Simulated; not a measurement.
# Co2Si5 at 5 levels of theory: results, times and hardware

Co2Si5 has 7 atoms, and is taken here as neutral and with spin multiplicity 1. A run at the PBE0-D4/def2-TZVP level (275 basis functions) needed 29 s, on 4 threads of an Arm Neoverse V2, building on an earlier run. Every run below took under a minute.

Neighbour distances: Co–Si 2.13 to 2.37 Å, Si–Si 2.35 to 2.48 Å. Single points, computed with an electronic-structure code. Settings: def2-TZVP (275 functions); no search from other starts; started from an earlier run. Hardware for each run: 4 threads of an Arm Neoverse V2.

| Method | Energy (hartree) | HOMO–LUMO gap (eV) | Dipole (D) | Wall time | Notes |
| --- | --- | --- | --- | --- | --- |
| LDA | −4202.39854 | 0.22 | – | 3.4 s |  |
| PBE-D4 | −4212.00469 | 0.31 | 1.68 | 8.0 s | also forces |
| r²SCAN-D4 | −4212.95644 | 0.57 | – | 17 s |  |
| PBE0-D4 | −4211.96130 | 2.28 | – | 29 s |  |
| r²SCANh-D4 | −4212.85024 | 1.31 | – | 26 s |  |

No ratio to PBE-D4 is drawn for r²SCAN-D4, PBE0-D4 or r²SCANh-D4, since the runs differ in settings.

The PBE0-D4 run was launched with `dft run in.yaml --threads 4 --pin off --events-out ev --progress --plain --max-ram 4787MiB`.

Times are wall-clock times, each measured once on a shared host, where other jobs can slow it. The times of the program are those of a development build of December 2026. The results hold for the settings shown, and need not be converged.
